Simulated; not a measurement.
# How long does PBE0 take for C7H10CuNO?

C7H10CuNO has 20 atoms, and is taken here as neutral and with spin multiplicity 3, which need not be its ground state. A run at the PBE0-D4/def2-TZVP level (384 basis functions) finished in 56 s, on 4 threads of an Arm Neoverse V1.

Neighbour distances include: Cu–O 1.94 Å, Cu–N 1.92 Å, Cu–C 1.96 Å, C–O 1.28 Å. Single points, run with an electronic-structure code. Settings: def2-TZVP (384 functions); unrestricted; no search from other starts. Each one ran with 4 threads of an Arm Neoverse V1.
- PBE-D4 (started from an earlier run): 26 s; energy −2042.58545 hartree
- r²SCAN-D4 (started from an earlier run): 36 s; energy −2043.08054 hartree
- PBE0-D4: 56 s; energy −2042.58844 hartree

No ratio to PBE-D4 is drawn for r²SCAN-D4 or PBE0-D4, because of different settings or a start from an earlier run.

The PBE0-D4 run was launched with `dft run in.yaml --threads 4 --pin off --events-out ev --progress --plain --max-ram 6963MiB`.

Times are wall-clock times, each measured once on a shared host, where other jobs can slow it. The program was a development build of December 2026, and later builds may differ in speed. The results hold for the settings shown, and need not be converged.
